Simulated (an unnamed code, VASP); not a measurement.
Timings for NbAsO5: PBEsol and r²SCAN

The system is a crystal of composition NbAsO5. A relaxation of cell and atoms at the r²SCAN+rVV10 level (7 atoms, 8×8×8 k mesh) needed 80 s in the unnamed code, on 4 threads of an Arm Neoverse V1.

Starting cell: 7 atoms, space group Immm, edges of 5.215 Å, angles of 138.9°, 104.3° and 90°, 12.36 Å³ per atom. Relaxation of cell and atoms, computed with the unnamed code. Further output: fields on a grid. Settings: plane waves to 500 eV with PAW; an 8×8×8 k mesh; no spin polarisation. r²SCAN+rVV10 took 80 s on 4 threads of an Arm Neoverse V1. Result: relaxed volume 12.26 Å³/atom, gap 0.77 eV.

The cell is the same as at the start above. Single point with forces and stress, computed with VASP 6.6.1. Settings: plane waves to 600 eV with PAW (As, Nb_sv, O); an 8×8×8 k mesh; no spin polarisation; PBEsol. Result: gap 0.20 eV, pressure 0.4 GPa, largest force 0.453 eV/Å.

The r²SCAN+rVV10 run was launched with:
    dft run input.yaml --threads 4 --pin off --max-ram 4608MiB --backend cpu --events-out ev --progress --plain --runs-dir out

Each time is the wall time of a single run on a shared host, where other jobs can slow it. The times of the unnamed code are those of a development build of December 2026. Gaps are read on the k mesh, which can miss the band edges. The results hold for the settings shown, and need not be converged.
